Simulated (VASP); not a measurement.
# The cost of calculations on PrOBr

The system is a crystal of composition PrOBr. A run at the r²SCAN+U level (6 atoms, 5×5×3 k mesh) finished in 42 min in VASP, with 1 MPI rank on an AMD EPYC (Zen 5).

Cell: 6 atoms, space group P4/nmm, edges of 4.122, 4.122 and 7.268 Å, angles of 90°, 20.59 Å³ per atom. Single points with forces and stress, run with VASP 6.6.1. Settings: a 5×5×3 k mesh.
- PBE+U (plane waves to 600 eV with PAW (Br, O, Pr); U = 4 eV on Pr; spin-polarised; also populations): 3.4 min with 1 MPI rank on an Intel Xeon 6975P-C (Granite Rapids); gap 1.47 eV, pressure −4.5 GPa, largest force 4.777 eV/Å, net moment 0.00 μB
- PBEsol+U (plane waves to 600 eV with PAW (Br, O, Pr); U = 4 eV on Pr; no spin polarisation; also fields on a grid): 7.3 min with 1 MPI rank on an AMD EPYC (Zen 5); no gap, pressure −11.0 GPa, largest force 4.509 eV/Å
- r²SCAN+U (plane waves to 800 eV with PAW (Br, O, Pr); U = 2.5 eV on Pr; spin-polarised; also populations): 42 min with 1 MPI rank on an AMD EPYC (Zen 5); gap 1.67 eV, pressure −6.1 GPa, largest force 5.135 eV/Å, net moment 4.00 μB

No ratio to PBE+U is drawn for r²SCAN+U, since the runs differ in hardware and settings. The forces show that the atoms are well away from equilibrium. The time of r²SCAN+U includes a first step with PBE, which took 33 min.

Each step of the r²SCAN+U run was launched with `mpirun -np 1 vasp_std > vasp.out`.

Each time is the wall time of a single run on a shared host, where other jobs can slow it. Gaps are read on the k mesh, which can miss the band edges. Some runs may not have reached the lowest state. Results belong to these settings; their convergence is not shown here.
